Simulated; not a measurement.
MoOCl4 at 2 levels of theory: results, times and hardware

MoOCl4 has 6 atoms, and is taken here as neutral and with spin multiplicity 1. A run at the r²SCAN-D4/def2-SVP level (117 basis functions) took 3.6 s, on 2 threads of an Arm Neoverse V2. Every run below took under ten seconds.

Neighbour distances: Mo–Cl 2.13 to 2.23 Å, Mo–O 1.75 Å, O–Cl 1.65 Å. Single points, computed with an electronic-structure code. Hardware for each run: 2 threads of an Arm Neoverse V2.

Method     Basis                     Energy (hartree)  HOMO–LUMO gap (eV)  Wall time  Notes
r²SCAN-D4  def2-SVP (117 functions)  −1983.51689       0.96                3.6 s      no search from other starts; core potential
HF         STO-3G (68 functions)     −5828.24009       –                   2.0 s

No ratio is drawn from the two times, since the runs differ in settings.

The r²SCAN-D4/def2-SVP run was launched with:
    dft run input.yaml --threads 2 --pin off --max-ram 5220MiB --events-out events.jsonl --progress --plain --runs-dir runs

Each time is the wall time of a single run on a host shared with other jobs, which makes it rough. The times of the program are those of a development build of December 2026. Unless noted, its times include a search for a lower state from other starts. Results belong to these settings; their convergence is not shown here.
